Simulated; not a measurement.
# How long does CCSD(T) take for C4H16O5Si2?

C4H16O5Si2 has 27 atoms, and is taken here as neutral and with spin multiplicity 1. A run at the CCSD(T)/def2-TZVP level (430 basis functions) needed 42 s, on one NVIDIA H100 GPU and 4 threads of an AMD EPYC 7R13 (Zen 3). Every run below took under a minute.

Neighbour distances include: Si–O 1.65 to 1.99 Å, C–O 1.39 to 1.41 Å, Si–H 1.49 to 1.50 Å, O–H 1.13 Å. The geometry comes from a search for a transition state. Single points, run with an electronic-structure code. Each run used one NVIDIA H100 GPU and 4 threads of an AMD EPYC 7R13 (Zen 3).

| Method | Basis | Energy (hartree) | Dipole (D) | Wall time | Notes |
| --- | --- | --- | --- | --- | --- |
| LDA | def2-TZVPP | −1111.04510 | 1.79 | 5.1 s | also forces |
| PBE-D4 | def2-TZVPP | −1116.65099 | 1.76 | 8.1 s | also forces |
| B97M-V | def2-TZVPP | −1117.30097 | 1.78 | 7.9 s | also forces |
| r²SCAN-D4 | def2-TZVPP | −1117.23683 | 1.82 | 7.0 s | also forces |
| B3LYP-D4 | def2-TZVPP | −1117.65676 | 1.87 | 6.0 s | also forces |
| PBE0-D4 | def2-TZVPP | −1116.73409 | 1.87 | 5.0 s | also forces |
| ωB97M-V | def2-TZVPP | −1117.31849 | 1.89 | 7.1 s | also forces |
| PBE-QIDH | def2-TZVPP | −1116.48198 | – | 5.8 s |  |
| MP2 | def2-TZVPP | −1115.52833 | – | 6.1 s |  |
| CCSD(T) | def2-TZVP (430 functions) | −1115.63996 | – | 42 s |  |

No ratio to PBE-D4/def2-TZVPP is drawn for the higher levels, because of different settings or a GPU on a shared host.

Times are wall-clock times, each measured once on a host shared with other jobs, which makes it rough. Other jobs may have used the GPU too. The times of the program are those of a development build of December 2026. Unless noted, its times include a search for a lower state from other starts. Results belong to these settings; their convergence is not shown here.
